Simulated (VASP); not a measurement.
# What PBE and r²SCAN cost for SiF5

The system is a crystal of composition SiF5. A run at the r²SCAN level (6 atoms, 10×10×10 k mesh) finished in 32 min in VASP, with 1 MPI rank on an Intel Xeon.

Cell: 6 atoms, space group I4/m, edges of 5.562 Å, angles of 96.1°, 96.1° and 142°, 16.71 Å³ per atom. Single points with forces and stress, computed with VASP 6.6.1. Settings: a 10×10×10 k mesh; no spin polarisation.

| Method | Basis | Gap (eV) | Pressure (GPa) | Largest force (eV/Å) | Wall time | Hardware |
| --- | --- | --- | --- | --- | --- | --- |
| PBE | PAW (F, Si), 520 eV | none | 0.3 | 0.169 | 11 min | 1 MPI rank, AMD EPYC (Zen 3) |
| r²SCAN | PAW (F, Si), 660 eV | none | −3.2 | 0.374 | 32 min | 1 MPI rank, Intel Xeon |

No ratio is drawn from the two times, since the runs differ in hardware and settings. The time of r²SCAN includes a first step with PBE, which took 9.0 min.

Each step of the r²SCAN run was launched with `mpirun -np 1 vasp_std > vasp.out`.

Each time is the wall time of a single run on a host shared with other jobs, which makes it rough. Results belong to these settings; their convergence is not shown here.
